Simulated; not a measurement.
CH5NSZn at 2 levels of theory: results, times and hardware

CH5NSZn (SMILES N[CH2][Zn][SH]) has 9 atoms, and is taken here as neutral and with spin multiplicity 1. A run at the r²SCAN-D4/def2-SVP level (102 basis functions) finished in 1.8 s, on 2 threads of an Arm Neoverse V2. Every run below took under ten seconds.

Neighbour distances include: Zn–S 2.31 Å, Zn–C 2.07 Å, C–N 1.44 Å, S–H 1.32 Å. Single points, computed with an electronic-structure code. Hardware for each run: 2 threads of an Arm Neoverse V2.

Method     Basis                     Energy (hartree)  Wall time  Notes
r²SCAN-D4  def2-SVP (102 functions)  −2272.89506       1.8 s      no search from other starts
HF         STO-3G (42 functions)     −2244.48101       1.4 s

No cost ratio is given, since the runs differ in settings.

The r²SCAN-D4/def2-SVP run was launched with:
    dft run input.yaml --threads 2 --pin off --max-ram 4350MiB --events-out events.jsonl --progress --plain --runs-dir runs

Each time is the wall time of a single run on a host shared with other jobs, which makes it rough. The program was a development build of December 2026, and later builds may differ in speed. Unless noted, its times include a search for a lower state from other starts. Results belong to these settings; their convergence is not shown here.
